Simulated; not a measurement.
# What PBE and HSE06 cost for Al33C3H9O48

The system is a slab of composition Al33C3H9O48. A run at the HSE06-D3(BJ) level (93 atoms, 1×1×1 k mesh) took 8.2 s, on one NVIDIA H100 GPU and 4 threads of an AMD EPYC 7R13 (Zen 3). Every run below took under ten seconds.

Cell: 93 atoms, edges of 9.518, 9.518 and 23.672 Å, angles of 90°, 90° and 120°. Single points, computed with an electronic-structure code. Settings: a 1×1×1 k mesh; no spin polarisation. Hardware for each run: one NVIDIA H100 GPU and 4 threads of an AMD EPYC 7R13 (Zen 3).

| Method | Basis | Gap (eV) | Largest force (eV/Å) | Wall time | Notes |
| --- | --- | --- | --- | --- | --- |
| LDA | PAW, 420 eV | 0.53 | 6.977 | 2.2 s | also forces |
| PBE | PAW, 420 eV | 0.53 | 6.419 | 2.0 s | also forces |
| r²SCAN | PAW, 500 eV | 0.70 | 7.226 | 4.0 s | also forces |
| HSE06-D3(BJ) | PAW, 420 eV | 1.29 | – | 8.2 s |  |

No ratio to PBE is drawn for r²SCAN or HSE06-D3(BJ), since the runs differ in settings. The gap is 0.76 eV wider with HSE06-D3(BJ) than with PBE. The forces show that the atoms are well away from equilibrium.

Each time is the wall time of a single run on a shared host, where other jobs can slow it. Other jobs may have used the GPU too. The times of the program are those of a development build of December 2026. Gaps lie between the cell's highest filled and lowest empty level on the k mesh. The 1×1×1 mesh is coarse, and a denser one would cost more. Results belong to these settings; their convergence is not shown here.
